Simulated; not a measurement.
The cost of calculations on CrAl

CrAl (SMILES [Al][Cr]) has 2 atoms, and is taken here as neutral and with spin multiplicity 6, which need not be its ground state. A run at the PBE0-D4/def2-SVP level (49 basis functions) took 4.1 s, on 2 threads of an Intel Xeon at 2.7 GHz. Every run below took under a minute.

Neighbour distances: Cr–Al 2.77 Å. Single points, run with an electronic-structure code. Settings: unrestricted. Hardware for each run: 2 threads of an Intel Xeon at 2.7 GHz.

Method     Basis                    Energy (hartree)  Wall time  Notes
LDA        def2-TZVPP               −1283.53746       5.9 s
PBE-D4     def2-TZVPP               −1286.47872       12 s
r²SCAN-D4  def2-TZVPP               −1286.78364       29 s
B3LYP-D4   def2-TZVPP               −1286.88697       7.6 s
PBE0-D4    def2-SVP (49 functions)  −1286.28632       4.1 s
ωB97M-V    def2-TZVPP               −1286.75068       16 s
B2PLYP     def2-TZVPP               −1286.54137       20 s       10 frozen orbitals

No ratio to PBE-D4/def2-TZVPP is drawn for the higher levels, because of different settings or searches for a lower state. ⟨S²⟩ of the unrestricted determinant reaches 9.14, against 8.75 for a pure spin state.

The PBE0-D4/def2-SVP run was launched with:
    dft run input.yaml --threads 2 --pin off --max-ram 5120MiB --backend cpu --events-out ev --progress --plain --runs-dir out

Times are wall-clock times, each measured once on a shared host, where other jobs can slow it. The times of the program are those of a development build of December 2026. Unless noted, its times include a search for a lower state from other starts. Results belong to these settings; their convergence is not shown here.
